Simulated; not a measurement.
# What PBE and HSE06 cost for Si16C15O

The system is a supercell of composition Si16C15O with a charge of +1 per cell. A run at the HSE06 level (32 atoms, 1×1×1 shifted k mesh) took 14 s, on 8 threads of an Intel Xeon 6975P-C (Granite Rapids), building on an earlier run.

Cell: 32 atoms, edges of 7.586 Å, angles of 109.5°, 10.50 Å³ per atom. Single points with forces, computed with an electronic-structure code. Settings: a 1×1×1 shifted k mesh; spin-polarised; total moment held. Hardware for each run: 8 threads of an Intel Xeon 6975P-C (Granite Rapids).
- PBE (plane waves to 550 eV with PAW (an earlier set)): 2.2 s; gap 0.27 eV, largest force 0.007 eV/Å, net moment 1.00 μB
- r²SCAN (plane waves to 500 eV with PAW (an earlier set)): 3.6 s; gap 0.40 eV, largest force 0.024 eV/Å, net moment 1.00 μB
- HSE06 (plane waves to 420 eV with PAW (an earlier set); started from an earlier run; also populations, field gradients and analysis of states): 14 s; gap 0.87 eV, largest force 0.092 eV/Å, net moment 1.00 μB

No ratio to PBE is drawn for r²SCAN or HSE06, since the runs differ in settings. At one k point in this cell, the results of HSE06 may be off.

The HSE06 run was launched with `dft run input.yaml --threads 8 --pin off --max-ram 18841MiB --backend cpu --events-out ev --progress --plain --runs-dir out`.

Each time is the wall time of a single run on a host shared with other jobs, which makes it rough. The program was a development build of December 2026, and later builds may differ in speed. With spin, its times can include a search for a lower state. Gaps lie between the cell's highest filled and lowest empty level on the k mesh. The 1×1×1 mesh is coarse, and a denser one would cost more. Results belong to these settings; their convergence is not shown here.
